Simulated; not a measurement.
# NiN2H8 at 11 levels of theory: results, times and hardware

NiN2H8 has 11 atoms, and is taken here as neutral and with spin multiplicity 3, which need not be its ground state. A run at the CCSD(T)/def2-TZVP level (155 basis functions) finished in 2.2 min, on 2 threads of an Intel Xeon 6975P-C (Granite Rapids), building on an earlier run. Every run below took under five minutes.

Neighbour distances: Ni–N 2.12 Å, Ni–H 1.62 Å, N–H 1.02 Å. Single points, computed with an electronic-structure code. Settings: def2-TZVP (155 functions); unrestricted; no search from other starts; started from an earlier run. Each run used 2 threads of an Intel Xeon 6975P-C (Granite Rapids).

| Method | Energy (hartree) | Correlation energy (hartree) | Wall time | Notes |
| --- | --- | --- | --- | --- |
| PBE-D4 | −1622.30088 | – | 2.3 s |  |
| revPBE-D4 | −1622.56565 | – | 2.4 s |  |
| B97M-V | −1622.34273 | – | 8.5 s |  |
| r²SCAN-D4 | −1622.60379 | – | 4.1 s |  |
| HF | −1620.43355 | – | 5.5 s |  |
| B3LYP-D4 | −1622.73935 | – | 4.7 s |  |
| HSE06-D4 | −1622.28874 | – | 8.5 s |  |
| PBE0-D4 | −1622.30049 | – | 7.5 s |  |
| B2PLYP | −1622.33581 | – | 7.5 s | 7 frozen orbitals |
| RPA@PBE | −1621.91969 | −1.65925 | 4.5 s | 7 frozen orbitals |
| CCSD(T) | −1621.50018 | −1.06661 | 2.2 min | 7 frozen orbitals |

No ratio to PBE-D4 is drawn for the higher levels, because of different settings or a start from an earlier run.

The CCSD(T) run was launched with `dft run in.yaml --threads 2 --pin off --events-out ev --progress --plain --max-ram 4352MiB`.

Each time is the wall time of a single run on a host shared with other jobs, which makes it rough. The program was a development build of December 2026, and later builds may differ in speed. Results belong to these settings; their convergence is not shown here.
